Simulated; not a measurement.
C8H4 at 7 levels of theory: results, times and hardware

C8H4 has 12 atoms, and is taken here with a charge of +1 and with spin multiplicity 2. A run at the B2PLYP/def2-TZVPP level took 43 s, on 4 threads of an Intel Xeon Platinum 8259CL (Cascade Lake). Every run below took under five minutes.

Neighbour distances: C–C 1.21 to 1.39 Å, C–H 1.07 to 1.09 Å. Single points, run with an electronic-structure code. Settings: def2-TZVPP; unrestricted. Each one ran with 4 threads of an Intel Xeon Platinum 8259CL (Cascade Lake).

Method     Energy (hartree)  Wall time  Notes
LDA        −304.00738        13 s
PBE-D4     −306.46989        17 s
r²SCAN-D4  −306.67213        26 s
B3LYP-D4   −306.87645        19 s
PBE0-D4    −306.47120        23 s
ωB97M-V    −306.72466        83 s
B2PLYP     −306.58219        43 s       8 frozen orbitals

No ratio to PBE-D4 is drawn for the higher levels, because of searches for a lower state.

The B2PLYP run was launched with:
    dft run input.yaml --threads 4 --pin off --max-ram 10240MiB --backend cpu --events-out ev --progress --plain --runs-dir out

Times are wall-clock times, each measured once on a host shared with other jobs, which makes it rough. The program was a development build of December 2026, and later builds may differ in speed. Unless noted, its times include a search for a lower state from other starts. The results hold for the settings shown, and need not be converged.
